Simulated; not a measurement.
# How long does CCSD(T) take for CH3BrGaO?

CH3BrGaO has 7 atoms, and is taken here with a charge of +1 and with spin multiplicity 1. A run at the CCSD(T)/def2-SVP level (107 basis functions) needed 83 s, on 1 thread of an Arm Neoverse V2.

Neighbour distances: Ga–Br 2.32 Å, Ga–O 1.79 Å, C–O 1.41 Å, C–H 1.09 to 1.10 Å. Single points, computed with an electronic-structure code. Hardware for each run: 1 thread of an Arm Neoverse V2.

| Method | Basis | Energy (hartree) | Correlation energy (hartree) | HOMO–LUMO gap (eV) | Wall time | Notes |
| --- | --- | --- | --- | --- | --- | --- |
| BLYP | def2-SVP (107 functions) | −4613.29995 | – | 1.14 | 11 s |  |
| PBE | def2-SVP (107 functions) | −4612.42290 | – | 1.17 | 9.9 s |  |
| HF | def2-SVP (107 functions) | −4609.23066 | – | 9.23 | 5.7 s |  |
| B3LYP | 6-31G* (106 functions) | −4613.37435 | – | 2.73 | 13 s |  |
| MP2 | def2-SVP (107 functions) | −4609.98701 | −0.75634 | – | 7.5 s | 20 frozen orbitals |
| CCSD(T) | def2-SVP (107 functions) | −4610.02073 | −0.79006 | – | 83 s | 20 frozen orbitals |

With matching settings and hardware, MP2/def2-SVP took about 1.3 times as long as HF/def2-SVP. No ratio to HF/def2-SVP is drawn for B3LYP/6-31G* or CCSD(T)/def2-SVP, since the runs differ in settings. MP2/def2-SVP gives 96 % of the correlation energy of CCSD(T)/def2-SVP.

The CCSD(T)/def2-SVP run was launched with `dft run in.yaml --threads 1 --pin off --max-ram 2610MiB --events-out events.jsonl --progress --plain --runs-dir runs`.

Each time is the wall time of a single run on a shared host, where other jobs can slow it. The times of the program are those of a development build of December 2026. Unless noted, its times include a search for a lower state from other starts. The results hold for the settings shown, and need not be converged.
